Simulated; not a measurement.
# Si127Bi at 2 levels of theory: results, times and hardware

The system is a supercell of composition Si127Bi. A run at the HSE06 level (128 atoms, 1×1×1 shifted k mesh) needed 2.0 min, on one NVIDIA GB200 GPU and 8 threads of an Arm Neoverse V2. Every run below took under five minutes.

Cell: 128 atoms, edges of 15.366 Å, angles of 60°, 20.04 Å³ per atom. Single points with forces, populations and analysis of states, run with an electronic-structure code. Settings: a 1×1×1 shifted k mesh; spin-polarised; symmetry off. Each run used one NVIDIA GB200 GPU and 8 threads of an Arm Neoverse V2.
- r²SCAN (plane waves to 500 eV with PAW): 16 s; gap 0.09 eV, largest force 0.061 eV/Å, net moment 0.98 μB
- HSE06 (plane waves to 420 eV with PAW): 2.0 min; largest force 0.121 eV/Å

No cost ratio is given, since the runs differ in settings. At one k point in this cell, the results of HSE06 may be off.

The HSE06 run was launched with `dft run in.yaml --threads 8 --pin off --max-ram 118750MiB --runs-dir r --events-out ev --progress --plain --backend cuda --devices 0, --max-vram 170GiB`.

Times are wall-clock times, each measured once on a host shared with other jobs, which makes it rough. Other jobs may have used the GPU too. The times of the program are those of a development build of December 2026. With spin, its times can include a search for a lower state. Gaps lie between the cell's highest filled and lowest empty level on the k mesh. The results hold for the settings shown, and need not be converged.
